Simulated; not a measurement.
# CHBF2O at 2 levels of theory: results, times and hardware

CHBF2O (SMILES FB1OC1F) has 6 atoms, and is taken here as neutral and with spin multiplicity 1. A run at the r²SCAN-D4/def2-SVP level (75 basis functions) finished in 1.6 s, on 2 threads of an Intel Xeon at 2.5 GHz (Skylake/Cascade Lake). Every run below took under ten seconds.

Neighbour distances include: C–F 1.36 Å, C–O 1.46 Å, B–F 1.30 Å, B–O 1.32 Å. Single points, computed with an electronic-structure code. Hardware for each run: 2 threads of an Intel Xeon at 2.5 GHz (Skylake/Cascade Lake).

| Method | Basis | Energy (hartree) | Wall time | Notes |
| --- | --- | --- | --- | --- |
| r²SCAN-D4 | def2-SVP (75 functions) | −338.08965 | 1.6 s | no search from other starts |
| HF | STO-3G (26 functions) | −332.31994 | 0.23 s |  |

No ratio is drawn from the two times, since the runs differ in settings.

The r²SCAN-D4/def2-SVP run was launched with `dft run input.yaml --threads 2 --pin off --max-ram 4350MiB --events-out events.jsonl --progress --plain --runs-dir runs`.

Each time is the wall time of a single run on a shared host, where other jobs can slow it. The program was a development build of December 2026, and later builds may differ in speed. Unless noted, its times include a search for a lower state from other starts. Results belong to these settings; their convergence is not shown here.
